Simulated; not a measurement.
# What PBE and CCSD(T) cost for AlH5O3

AlH5O3 has 9 atoms, and is taken here as neutral and with spin multiplicity 1. A run at the CCSD(T)/def2-TZVPP level (205 basis functions) needed 49 s, on 4 threads of an Arm Neoverse V1. Every run below took under a minute.

Neighbour distances: Al–O 1.69 to 1.84 Å, Al–H 1.76 to 1.78 Å, O–H 0.95 to 0.96 Å. The geometry comes from a search for a transition state. Single points, run with an electronic-structure code. Each run used 4 threads of an Arm Neoverse V1.

| Method | Basis | Energy (hartree) | Correlation energy (hartree) | HOMO–LUMO gap (eV) | Wall time | Notes |
| --- | --- | --- | --- | --- | --- | --- |
| LDA | def2-TZVPP (205 functions) | −468.65052 | – | – | 0.80 s |  |
| PBE-D4 | def2-TZVPP (205 functions) | −470.96247 | – | – | 1.2 s |  |
| B97M-V | def2-TZVPP (205 functions) | −471.20801 | – | – | 4.8 s |  |
| r²SCAN-D4 | def2-TZVPP (205 functions) | −471.20668 | – | – | 2.5 s |  |
| HF | STO-3G (29 functions) | −463.42583 | – | – | 0.10 s |  |
| B3LYP-D4 | def2-TZVPP (205 functions) | −471.37501 | – | – | 1.8 s |  |
| PBE0-D4 | def2-TZVPP (205 functions) | −470.98200 | – | 8.72 | 1.8 s |  |
| ωB97M-V | def2-TZVPP (205 functions) | −471.24615 | – | – | 5.5 s |  |
| PBE-QIDH | def2-TZVPP (205 functions) | −470.86539 | – | – | 3.1 s | 8 frozen orbitals |
| MP2 | def2-QZVPP (391 functions) | −470.56804 | −0.91736 | – | 11 s | 8 frozen orbitals |
| RPA@PBE | def2-TZVPP (205 functions) | −470.89218 | −1.31123 | – | 3.5 s | 8 frozen orbitals |
| CCSD(T) | def2-TZVPP (205 functions) | −470.52246 | −0.89124 | – | 49 s | 8 frozen orbitals |

With matching settings and hardware, PBE-QIDH/def2-TZVPP took about 2.4 times as long as PBE-D4/def2-TZVPP, RPA@PBE/def2-TZVPP about 2.8 times and CCSD(T)/def2-TZVPP about 39 times. No ratio to PBE-D4/def2-TZVPP is drawn for MP2/def2-QZVPP, since the runs differ in settings.

The CCSD(T)/def2-TZVPP run was launched with `dft run in.yaml --threads 4 --pin off --events-out ev --progress --plain --max-ram 9574MiB`.

Times are wall-clock times, each measured once on a host shared with other jobs, which makes it rough. The program was a development build of December 2026, and later builds may differ in speed. Unless noted, its times include a search for a lower state from other starts. The results hold for the settings shown, and need not be converged.
